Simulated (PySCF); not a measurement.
# Timings for C3H9ClOSi: PBE0 and B3LYP

C3H9ClOSi (SMILES CO[SiH2]C(C)Cl) has 15 atoms, and is taken here as neutral and with spin multiplicity 1. An NMR calculation at the B3LYP/6-311G** level (178 basis functions) needed 16 s in PySCF, on 1 thread of an Arm Neoverse V2. Every run below took under a minute.

Neighbour distances include: C–Cl 1.79 Å, Si–O 1.62 Å, Si–C 1.90 Å, C–O 1.40 Å. NMR calculations with field gradients, run with PySCF 2.14.0 (with in-house routines). Settings: density fitting.

| Method | Basis | Mean C shielding (ppm) | Mean H shielding (ppm) | HOMO–LUMO gap (eV) | Wall time | Hardware |
| --- | --- | --- | --- | --- | --- | --- |
| B3LYP | 6-311G** (178 functions) | 144.5 | 28.97 | 7.89 | 16 s | 1 thread, Arm Neoverse V2 |
| PBE0 | pcSseg-1 (161 functions) | 146.7 | 28.52 | 8.48 | 18 s | 1 thread, Arm Neoverse V1 |

No ratio is drawn from the two times, since the runs differ in hardware and settings.

Each time is the wall time of a single run on a host shared with other jobs, which makes it rough. The results hold for the settings shown, and need not be converged.
